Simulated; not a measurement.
# Sn26H30: results and run times by method

Sn26H30 has 56 atoms, and is taken here with a charge of +1 and with spin multiplicity 2. A run at the PBE0-D4/def2-SVP level (826 basis functions) finished in 34 s, on one NVIDIA H100 GPU and 11 threads of an AMD EPYC 7R13 (Zen 3). Every run below took under a minute.

Neighbour distances: Sn–Sn 2.82 to 2.83 Å, Sn–H 1.74 to 1.75 Å. Single points, computed with an electronic-structure code. Settings: def2-SVP (826 functions); unrestricted; no search from other starts; density fitting; core potential. Each run used one NVIDIA H100 GPU and 11 threads of an AMD EPYC 7R13 (Zen 3).
- LDA (started from an earlier run): 11 s; energy −5581.37381 hartree
- PBE-D4 (started from an earlier run): 12 s; energy −5590.23662 hartree
- PBE0-D4: 34 s; energy −5590.52571 hartree

No ratio to PBE-D4 is drawn for PBE0-D4, since the runs differ in settings.

The PBE0-D4 run was launched with `dft run in.yaml --threads 11 --pin off --events-out ev --progress --plain --max-ram 174080MiB --backend cuda --devices 0, --max-vram 75GiB`.

Each time is the wall time of a single run on a shared host, where other jobs can slow it. The program was a development build of December 2026, and later builds may differ in speed. The results hold for the settings shown, and need not be converged.
